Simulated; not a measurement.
# C2H3Se at 6 levels of theory: results, times and hardware

C2H3Se has 6 atoms, and is taken here with a charge of +1 and with spin multiplicity 1. A run at the CCSD(T)/def2-TZVPP level (152 basis functions) took 30 s, on 2 threads of an Arm Neoverse V2. Every run below took under a minute.

Neighbour distances: C–Se 1.73 Å, C–C 1.28 Å, Se–H 1.48 Å, C–H 1.09 Å. Single points, computed with an electronic-structure code. Settings: def2-TZVPP (152 functions). Each run used 2 threads of an Arm Neoverse V2.
- PBE-D4: 1.5 s; energy −2478.77599 hartree
- r²SCAN-D4: 3.4 s; energy −2479.17457 hartree
- B3LYP-D4: 1.9 s; energy −2479.27793 hartree
- PBE0-D4: 2.1 s; energy −2478.85198 hartree, HOMO–LUMO gap 6.05 eV
- ωB97M-V: 6.0 s; energy −2479.05832 hartree
- CCSD(T) (11 frozen orbitals): 30 s; energy −2477.62429 hartree, correlation energy −0.61392 hartree

At the same numerical settings on the same kind of machine, r²SCAN-D4 took about 2.2 times as long as PBE-D4, ωB97M-V about 4.0 times and CCSD(T) about 20 times.

The CCSD(T) run was launched with `dft run in.yaml --threads 2 --pin off --events-out ev --progress --plain --max-ram 4352MiB`.

Times are wall-clock times, each measured once on a host shared with other jobs, which makes it rough. The program was a development build of December 2026, and later builds may differ in speed. Unless noted, its times include a search for a lower state from other starts. Results belong to these settings; their convergence is not shown here.
